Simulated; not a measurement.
# CH7NSi: results and run times by method

CH7NSi has 10 atoms, and is taken here as neutral and with spin multiplicity 1. A geometry optimisation at the PBE0/def2-mTZVP level (81 basis functions) finished in 6.4 s, on 2 threads of an AMD EPYC 9R45 (Zen 5).

Neighbour distances at the start: Si–C 1.70 Å, Si–H 1.48 Å, N–H 1.01 to 1.02 Å, C–H 1.08 Å. No bond of normal length joins CH4Si and NH3, which come within 2.38 Å. Geometry optimisation, computed with an electronic-structure code. Settings: def2-mTZVP (81 functions). PBE0 took 6.4 s on 2 threads of an AMD EPYC 9R45 (Zen 5). Result: energy −386.27561 hartree, dipole 2.28 D.

Neighbour distances at the start: Si–C 1.46 Å, Si–H 1.42 Å, N–H 1.02 Å, C–H 1.10 Å. No bond of normal length joins NH3 and CH4Si, which come within 1.88 Å. Geometry optimisation, computed with an electronic-structure code. Settings: def2-SVP (81 functions). PBE-D4 took 17 s on 2 threads of an Arm Neoverse V2. Result: energy −386.02882 hartree, dipole 7.51 D.

The PBE0/def2-mTZVP run was launched with `dft run input.yaml --threads 2 --pin off --max-ram 3072MiB --backend cpu --events-out ev --progress --plain --runs-dir out`.

Each time is the wall time of a single run on a shared host, where other jobs can slow it. The times of the program are those of a development build of December 2026. Unless noted, its times include a search for a lower state from other starts. Results belong to these settings; their convergence is not shown here.
